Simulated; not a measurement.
# How long does CCSD(T) take for Be2N2H6?

Be2N2H6 has 10 atoms, and is taken here as neutral and with spin multiplicity 1. A run at the CCSD(T)/def2-TZVPD level (172 basis functions) finished in 32 s, on 4 threads of an Intel Xeon at 2.5 GHz, building on an earlier run. Every run below took under a minute.

Neighbour distances: Be–N 1.69 Å, Be–Be 2.22 Å, N–H 1.01 to 1.02 Å, Be–H 1.36 Å. Single points, run with an electronic-structure code. Settings: no search from other starts; started from an earlier run. Each one ran with 4 threads of an Intel Xeon at 2.5 GHz.

| Method | Basis | Energy (hartree) | Correlation energy (hartree) | HOMO–LUMO gap (eV) | Dipole (D) | Wall time | Notes |
| --- | --- | --- | --- | --- | --- | --- | --- |
| PBE-D4 | def2-TZVP (136 functions) | −142.55855 | – | 4.76 | – | 1.7 s |  |
| revPBE-D4 | def2-TZVP (136 functions) | −142.73879 | – | 4.87 | – | 1.7 s |  |
| r²SCAN-D4 | def2-TZVP (136 functions) | −142.68197 | – | 5.50 | 2.77 | 3.6 s | also forces |
| HF | def2-TZVP (136 functions) | −141.83091 | – | 12.02 | – | 0.96 s |  |
| B3LYP-D4 | def2-TZVP (136 functions) | −142.80355 | – | 6.49 | – | 2.3 s |  |
| PBE0-D4 | def2-TZVP (136 functions) | −142.58471 | – | 6.91 | – | 2.3 s |  |
| r²SCANh-D4 | def2-TZVP (136 functions) | −142.67723 | – | 6.26 | – | 3.3 s |  |
| B2PLYP | def2-TZVP (136 functions) | −142.65010 | – | – | – | 3.4 s | 2 frozen orbitals |
| MP2 | def2-TZVP (136 functions) | −142.41686 | −0.58595 | – | – | 1.6 s | 2 frozen orbitals |
| RPA@PBE | def2-TZVP (136 functions) | −142.80195 | −0.99917 | – | – | 2.9 s | 2 frozen orbitals |
| CCSD(T) | def2-TZVPD (172 functions) | −142.48608 | −0.65321 | – | – | 32 s | 2 frozen orbitals |

No ratio to PBE-D4/def2-TZVP is drawn for the higher levels, because of different settings or a start from an earlier run.

The CCSD(T)/def2-TZVPD run was launched with `dft run in.yaml --threads 4 --pin off --events-out ev --progress --plain --max-ram 3916MiB`.

Times are wall-clock times, each measured once on a shared host, where other jobs can slow it. The times of the program are those of a development build of December 2026. The results hold for the settings shown, and need not be converged.
